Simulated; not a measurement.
# How long does r²SCAN take for GaSn4S3?

The system is a crystal of composition GaSn4S3. A run at the r²SCAN level (16 atoms, 8×8×2 k mesh) finished in 1.8 min, on 1 thread of an Intel Xeon 6975P-C (Granite Rapids). Every run below took under five minutes.

Cell: 16 atoms, space group P4/nmm, edges of 4.110, 4.110 and 24.279 Å, angles of 90°, 25.63 Å³ per atom. Single points with forces and stress, run with an electronic-structure code. Settings: no spin polarisation. Hardware for each run: 1 thread of an Intel Xeon 6975P-C (Granite Rapids).

| Method | Basis | k mesh | Gap (eV) | Pressure (GPa) | Largest force (eV/Å) | Wall time |
| --- | --- | --- | --- | --- | --- | --- |
| PBE | PAW, 420 eV | 6×6×1 | none | 0.1 | 0.046 | 22 s |
| r²SCAN | PAW, 500 eV | 8×8×2 | none | −1.4 | 0.275 | 1.8 min |

No cost ratio is given, since the runs differ in settings.

The r²SCAN run was launched with `dft run input.yaml --threads 1 --pin off --max-ram 2560MiB --backend cpu --events-out ev --progress --plain --runs-dir out`.

Each time is the wall time of a single run on a shared host, where other jobs can slow it. The program was a development build of December 2026, and later builds may differ in speed. The results hold for the settings shown, and need not be converged.
